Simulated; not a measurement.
# Timings for C3H9FO3Sn: PBE, CCSD(T) and more

C3H9FO3Sn has 17 atoms, and is taken here as neutral and with spin multiplicity 1. A run at the CCSD(T)/def2-SVP level (158 basis functions) needed 58 s, on 8 threads of an Arm Neoverse V2. Every run below took under a minute.

Neighbour distances: Sn–F 1.94 Å, Sn–O 1.96 Å, C–O 1.41 Å, C–H 1.10 to 1.11 Å. Single points, computed with an electronic-structure code. Settings: core potential. Hardware for each run: 8 threads of an Arm Neoverse V2.

| Method | Basis | Energy (hartree) | Dipole (D) | Wall time | Notes |
| --- | --- | --- | --- | --- | --- |
| LDA | def2-TZVPP | −656.07199 | 0.41 | 2.1 s | also forces |
| PBE-D4 | def2-TZVPP | −659.29698 | 0.44 | 3.0 s | also forces |
| B97M-V | def2-TZVPP | −659.68178 | 0.45 | 13 s | also forces |
| r²SCAN-D4 | def2-TZVPP | −659.64405 | 0.43 | 5.6 s | also forces |
| B3LYP-D4 | def2-TZVPP | −659.88422 | 0.40 | 6.2 s | also forces |
| PBE0-D4 | def2-TZVPP | −659.31239 | 0.40 | 6.1 s | also forces |
| ωB97M-V | def2-TZVPP | −659.57678 | 0.35 | 14 s | also forces |
| B2PLYP | def2-TZVPP | −659.26787 | – | 8.9 s |  |
| MP2 | def2-TZVPP | −658.25724 | – | 6.7 s |  |
| CCSD(T) | def2-SVP (158 functions) | −657.26116 | – | 58 s |  |

With matching settings and hardware, r²SCAN-D4/def2-TZVPP took about 1.9 times as long as PBE-D4/def2-TZVPP, and ωB97M-V/def2-TZVPP about 4.7 times. No ratio to PBE-D4/def2-TZVPP is drawn for B2PLYP/def2-TZVPP, MP2/def2-TZVPP or CCSD(T)/def2-SVP, since the runs differ in settings.

The CCSD(T)/def2-SVP run was launched with `dft run input.yaml --threads 8 --pin off --max-ram 18432MiB --backend cpu --events-out ev --progress --plain --runs-dir out`.

Times are wall-clock times, each measured once on a shared host, where other jobs can slow it. The times of the program are those of a development build of December 2026. Unless noted, its times include a search for a lower state from other starts. The results hold for the settings shown, and need not be converged.
